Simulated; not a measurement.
# What r²SCAN and r²SCANh cost for GaSiH4OF

GaSiH4OF (SMILES F[SiH2][O][GaH2]) has 8 atoms, and is taken here as neutral and with spin multiplicity 3, which need not be its ground state. A run at the r²SCANh-D3(BJ)/def2-SVPD level (140 basis functions) needed 21 s, on 4 threads of an Arm Neoverse V1. Every run below took under a minute.

Neighbour distances include: Ga–O 1.79 Å, Si–F 1.60 Å, Si–O 1.61 Å, Ga–H 1.56 Å. Single point with forces, computed with an electronic-structure code. Settings: def2-SVPD (140 functions); restricted open-shell. r²SCANh-D3(BJ) took 21 s on 4 threads of an Arm Neoverse V1. Result: energy −2391.14797 hartree, dipole 0.96 D.

Another geometry was used too. Neighbour distances include: Ga–O 1.74 Å, Si–F 1.61 Å, Si–O 1.62 Å, Ga–H 1.55 Å. Single point, run with an electronic-structure code. Settings: def2-SVP (98 functions); unrestricted; no search from other starts. r²SCAN-D4 took 13 s on 1 thread of an Arm Neoverse N1. Result: energy −2391.16504 hartree.

The r²SCANh-D3(BJ)/def2-SVPD run was launched with `dft run in.yaml --threads 4 --pin off --events-out ev --progress --plain --max-ram 10444MiB`.

Each time is the wall time of a single run on a host shared with other jobs, which makes it rough. The program was a development build of December 2026, and later builds may differ in speed. Unless noted, its times include a search for a lower state from other starts. The results hold for the settings shown, and need not be converged.
